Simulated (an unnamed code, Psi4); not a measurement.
# What CCSD cost for C2H6B

C2H6B has 9 atoms, and is taken here as neutral and with spin multiplicity 2. A run at the CCSD/cc-pVDZ level (72 basis functions) took 35 s in Psi4, on 1 thread of an Intel Xeon Platinum 8259CL (Cascade Lake).

Neighbour distances: C–C 1.32 Å, B–C 1.62 Å, C–H 1.08 to 1.10 Å, B–H 1.23 Å. Single points, run with Psi4 1.11. Settings: cc-pVDZ (72 functions); unrestricted.

| Method | Energy (hartree) | Correlation energy (hartree) | Dipole (D) | Wall time | Hardware | Notes |
| --- | --- | --- | --- | --- | --- | --- |
| M06-L | −104.52175 | – | 3.28 | 57 s | 1 thread, Intel Xeon Platinum 8488C (Sapphire Rapids) |  |
| HF | −103.77219 | – | 5.97 | 7.2 s | 1 thread, Intel Xeon Platinum 8259CL (Cascade Lake) | also forces |
| B3LYP | −104.54076 | – | 3.35 | 29 s | 1 thread, Intel Xeon Platinum 8488C (Sapphire Rapids) |  |
| PBE0 | −104.39060 | – | 3.37 | 30 s | 1 thread, Intel Xeon Platinum 8488C (Sapphire Rapids) |  |
| MP2 | −104.11861 | −0.34642 | – | 6.3 s | 1 thread, Intel Xeon Platinum 8259CL (Cascade Lake) | 3 frozen orbitals |
| CCSD | −104.17658 | −0.40439 | – | 35 s | 1 thread, Intel Xeon Platinum 8259CL (Cascade Lake) | 3 frozen orbitals |

At the same numerical settings on the same kind of machine, CCSD took about 5.5 times as long as MP2. MP2 gives 86 % of the correlation energy of CCSD. The T1 diagnostic reaches 0.081, so coupled cluster is less dependable here than usual.

Neighbour distances at the start: C–C 1.47 Å, B–C 1.55 Å, C–H 1.08 to 1.09 Å, B–H 1.15 to 1.20 Å. Geometry optimisation, computed with the unnamed code. Settings: def2-SVP (72 functions); unrestricted; PBE-D4. Result: energy −104.33940 hartree, dipole 1.28 D.

The CCSD/cc-pVDZ run was launched with `python calc.py`.

Times are wall-clock times, each measured once on a host shared with other jobs, which makes it rough. The results hold for the settings shown, and need not be converged.
